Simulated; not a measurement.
# The cost of calculations on SnH4O2ClF

SnH4O2ClF has 9 atoms, and is taken here as neutral and with spin multiplicity 1. A geometry optimisation at the PBE0/def2-SVP level (106 basis functions) needed 21 s, on 2 threads of an Intel Xeon Platinum 8488C (Sapphire Rapids). Every run below took under five minutes.

Neighbour distances at the start include: Sn–F 1.91 Å, Sn–O 1.96 Å, Sn–H 1.70 Å, Cl–H 1.33 Å. No bond of normal length joins SnH3O2F and HCl, which come within 2.11 Å. Geometry optimisation, run with an electronic-structure code. Settings: def2-SVP (106 functions); core potential. PBE0 took 21 s on 2 threads of an Intel Xeon Platinum 8488C (Sapphire Rapids). Result: energy −926.49918 hartree, dipole 1.18 D.

Neighbour distances at the start include: Sn–F 1.91 Å, Sn–O 1.97 to 1.98 Å, Sn–H 1.71 Å, Cl–H 1.33 Å. No bond of normal length joins SnH3O2F and HCl, which come within 2.11 Å. Geometry optimisation, run with an electronic-structure code. Settings: def2-SVP (106 functions); core potential. B3LYP-D4 took 1.9 min on 2 threads of an Arm Neoverse V2. Result: energy −926.99874 hartree, dipole 1.14 D.

The PBE0 run was launched with `dft run input.yaml --threads 2 --pin off --max-ram 3072MiB --backend cpu --events-out ev --progress --plain --runs-dir out`.

Times are wall-clock times, each measured once on a host shared with other jobs, which makes it rough. The times of the program are those of a development build of December 2026. Unless noted, its times include a search for a lower state from other starts. Results belong to these settings; their convergence is not shown here.
